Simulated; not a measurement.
# Timings for CaGe2N3: PBE and r²SCAN

The system is a crystal of composition CaGe2N3. A run at the r²SCAN level (12 atoms, 6×6×6 k mesh) took 60 s, on 1 thread of an Intel Xeon Platinum 8488C (Sapphire Rapids). Every run below took under five minutes.

Starting cell: 12 atoms, space group Cmc2_1, edges of 6.115, 6.115 and 5.500 Å, angles of 90°, 90° and 59.8°, 14.82 Å³ per atom. Relaxation of cell and atoms, run with an electronic-structure code. Settings: plane waves to 420 eV with PAW; a 3×3×3 k mesh; no spin polarisation. PBE took 78 s on 1 thread of an Intel Xeon Platinum 8488C (Sapphire Rapids). Result: relaxed volume 13.96 Å³/atom, no gap.

Another cell: 12 atoms, space group Cmc2_1, edges of 6.052, 6.052 and 5.114 Å, angles of 90°, 90° and 63.1°, 13.92 Å³ per atom. Single point with forces and stress, run with an electronic-structure code. Settings: plane waves to 500 eV with PAW; a 6×6×6 k mesh; no spin polarisation. r²SCAN took 60 s on 1 thread of an Intel Xeon Platinum 8488C (Sapphire Rapids). Result: no gap, pressure −4.1 GPa, largest force 0.218 eV/Å.

The r²SCAN run was launched with `dft run input.yaml --threads 1 --pin off --max-ram 2560MiB --backend cpu --events-out ev --progress --plain --runs-dir out`.

Times are wall-clock times, each measured once on a host shared with other jobs, which makes it rough. The times of the program are those of a development build of December 2026. The results hold for the settings shown, and need not be converged.
